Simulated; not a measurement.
# The cost of calculations on GaSnNH2

GaSnNH2 (SMILES [GaH2][N]=[Sn]) has 5 atoms, and is taken here as neutral and with spin multiplicity 1. A run at the CCSD(T)/def2-TZVPP level (157 basis functions) needed 2.1 min, on 1 thread of an Arm Neoverse V2.

Neighbour distances: Sn–N 1.88 Å, Ga–N 1.82 Å, Ga–H 1.57 Å. Single points, run with an electronic-structure code. Settings: core potential. Hardware for each run: 1 thread of an Arm Neoverse V2.
- PBE0 (def2-TZVPD, 165 functions; also forces): 11 s; energy −2194.80215 hartree, HOMO–LUMO gap 4.42 eV, dipole 2.81 D
- CCSD(T) (def2-TZVPP, 157 functions; 14 frozen orbitals): 2.1 min; energy −2192.98659 hartree, correlation energy −0.77537 hartree

No ratio is drawn from the two times, since the runs differ in settings.

Another geometry was used too. Neighbour distances: Sn–N 1.85 Å, Ga–N 1.85 Å, Ga–H 1.56 Å. Single point, computed with an electronic-structure code. Settings: def2-SVP (82 functions); no search from other starts; core potential. r²SCAN-D4 took 2.5 s on 1 thread of an Arm Neoverse V2. Result: energy −2194.83806 hartree, HOMO–LUMO gap 3.20 eV.

The CCSD(T)/def2-TZVPP run was launched with `dft run input.yaml --threads 1 --pin off --max-ram 2610MiB --events-out events.jsonl --progress --plain --runs-dir runs`.

Times are wall-clock times, each measured once on a shared host, where other jobs can slow it. The times of the program are those of a development build of December 2026. Unless noted, its times include a search for a lower state from other starts. Results belong to these settings; their convergence is not shown here.
